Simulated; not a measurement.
# How long does PBE0 take for CClSSi?

CClSSi has 4 atoms, and is taken here with a charge of −1 and with spin multiplicity 1. A run at the PBE0-D4/def2-SVPD level (98 basis functions) finished in 2.5 s, on 1 thread of an Intel Xeon Platinum 8488C (Sapphire Rapids). Every run below took under ten seconds.

Neighbour distances: Si–Cl 2.47 Å, Si–S 2.13 Å, C–S 1.71 Å, Si–C 1.94 Å. Single point with forces, run with an electronic-structure code. Settings: def2-SVPD (98 functions). PBE0-D4 took 2.5 s on 1 thread of an Intel Xeon Platinum 8488C (Sapphire Rapids). Result: energy −1185.12906 hartree.

Another geometry was used too. Neighbour distances: Si–Cl 2.49 Å, Si–S 2.12 Å, C–S 1.71 Å, Si–C 1.92 Å. Single point with forces, run with an electronic-structure code. Settings: def2-SVPD (98 functions). HF took 1.8 s on 1 thread of an Arm Neoverse V2. Result: energy −1183.38685 hartree.

The PBE0-D4 run was launched with `dft run input.yaml --threads 1 --pin off --max-ram 2560MiB --backend cpu --events-out ev --progress --plain --runs-dir out`.

Times are wall-clock times, each measured once on a shared host, where other jobs can slow it. The program was a development build of December 2026, and later builds may differ in speed. Unless noted, its times include a search for a lower state from other starts. Results belong to these settings; their convergence is not shown here.
